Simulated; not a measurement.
The cost of calculations on Sn24O48F

The system is a supercell of composition Sn24O48F with a charge of −1 per cell. A run at the HSE06 level (73 atoms, 1×1×1 shifted k mesh) needed 7.4 min, on 7 threads of an Arm Neoverse V2. Every run below took under ten minutes.

Cell: 73 atoms, edges of 9.538, 9.538 and 9.636 Å, angles of 90°, 12.01 Å³ per atom. Single points with forces, populations and analysis of states, computed with an electronic-structure code. Settings: a 1×1×1 shifted k mesh; no spin polarisation; symmetry off.

Method  Basis        Gap (eV)  Largest force (eV/Å)  Wall time  Hardware
PBE     PAW, 420 eV  2.17      0.119                 6.0 s      1 × NVIDIA H100 + 4 threads, AMD EPYC 7R13 (Zen 3)
r²SCAN  PAW, 500 eV  2.76      0.213                 19 s       1 × NVIDIA H100 + 4 threads, AMD EPYC 7R13 (Zen 3)
HSE06   PAW, 420 eV  3.85      0.387                 7.4 min    7 threads, Arm Neoverse V2

No ratio to PBE is drawn for r²SCAN or HSE06, since the runs differ in hardware or settings. From PBE to HSE06 the gap goes from 2.17 to 3.85 eV.

The HSE06 run was launched with:
    dft run in.yaml --threads 7 --pin off --max-ram 26600MiB --runs-dir r --events-out ev --progress --plain

Times are wall-clock times, each measured once on a host shared with other jobs, which makes it rough. Other jobs may have used the GPU too. The program was a development build of December 2026, and later builds may differ in speed. Gaps lie between the cell's highest filled and lowest empty level on the k mesh. Results belong to these settings; their convergence is not shown here.
